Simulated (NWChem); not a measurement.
# What HF and B3LYP cost for CH4FGaSe

CH4FGaSe (SMILES C[Se][GaH][F]) has 8 atoms, and is taken here as neutral and with spin multiplicity 1. A run at the B3LYP/6-31G* level (108 basis functions) finished in 43 s in NWChem, on 1 thread of an AMD EPYC 9R45 (Zen 5). Every run below took under a minute.

Neighbour distances include: Ga–Se 2.29 Å, C–Se 1.96 Å, Ga–F 1.76 Å, Ga–H 1.55 Å. Single points with forces, run with NWChem 7.3.0. Hardware for each run: 1 thread of an AMD EPYC 9R45 (Zen 5).
- HF (3-21G, 70 functions): 7.8 s; energy −4441.28249 hartree, HOMO–LUMO gap 11.01 eV, dipole 0.51 D
- B3LYP (6-31G*, 108 functions; Cartesian functions): 43 s; energy −4466.35282 hartree, HOMO–LUMO gap 5.48 eV, dipole 0.87 D

No cost ratio is given, since the runs differ in settings.

The B3LYP/6-31G* run was launched with `nwchem test.nw > test.out`.

Times are wall-clock times, each measured once on a host shared with other jobs, which makes it rough. The results hold for the settings shown, and need not be converged.
